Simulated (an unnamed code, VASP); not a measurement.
# LaGaO3: PBEsol and r²SCAN

The system is a crystal of composition LaGaO3. A relaxation of cell and atoms at the r²SCAN+rVV10 level (10 atoms, 6×6×6 k mesh) took 2.0 min in the unnamed code, on 4 threads of an Intel Xeon at 2.5 GHz (Skylake/Cascade Lake).

Starting cell: 10 atoms, space group Imma, edges of 5.484 Å, angles of 120.2°, 90.3° and 119.4°, 11.69 Å³ per atom. Relaxation of cell and atoms, run with the unnamed code. Settings: plane waves to 500 eV with PAW; a 6×6×6 k mesh; no spin polarisation. r²SCAN+rVV10 took 2.0 min on 4 threads of an Intel Xeon at 2.5 GHz (Skylake/Cascade Lake). Result: relaxed volume 11.68 Å³/atom, gap 4.23 eV.

The cell is the same as at the start above. Single point with forces, stress and fields on a grid, computed with VASP 6.6.1. Settings: plane waves to 600 eV with PAW (Ga_d, La, O); a 6×6×6 k mesh; no spin polarisation; PBEsol with 1 MPI rank on an AMD EPYC (Zen 5). Result: gap 3.48 eV, pressure 0.0 GPa, largest force 0.018 eV/Å.

The r²SCAN+rVV10 run was launched with `dft run input.yaml --threads 4 --pin off --max-ram 4608MiB --backend cpu --events-out ev --progress --plain --runs-dir out`.

Times are wall-clock times, each measured once on a host shared with other jobs, which makes it rough. The times of the unnamed code are those of a development build of December 2026. Gaps are read on the k mesh, which can miss the band edges. Results belong to these settings; their convergence is not shown here.
